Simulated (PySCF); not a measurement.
NdH2S2: results and run times by method

NdH2S2 has 5 atoms, and is taken here as neutral and with spin multiplicity 1. A run at the B3LYP level (77 basis functions) took 2.3 s in PySCF, on 2 threads of an Arm Neoverse V2, building on an earlier run. Every run below took under ten seconds.

Neighbour distances: Nd–S 2.78 Å, S–H 1.36 Å. Single points with forces, computed with PySCF 2.14.0. Settings: Nd lcecp-0-SVP with ECP50, S def2-SVP, H def2-SVP (77 functions); density fitting; 4 f electrons in the core, outside the multiplicity; started from an earlier run. Hardware for each run: 2 threads of an Arm Neoverse V2.

Method  Energy (hartree)  HOMO–LUMO gap (eV)  Dipole (D)  Wall time
PBE     −824.86578        2.43                7.96        2.5 s
B3LYP   −825.25243        3.57                8.24        2.3 s

No cost ratio is given, because of a start from an earlier run.

The B3LYP run was launched with:
    OMP_NUM_THREADS=2 python run.py

Each time is the wall time of a single run on a host shared with other jobs, which makes it rough. The results hold for the settings shown, and need not be converged.
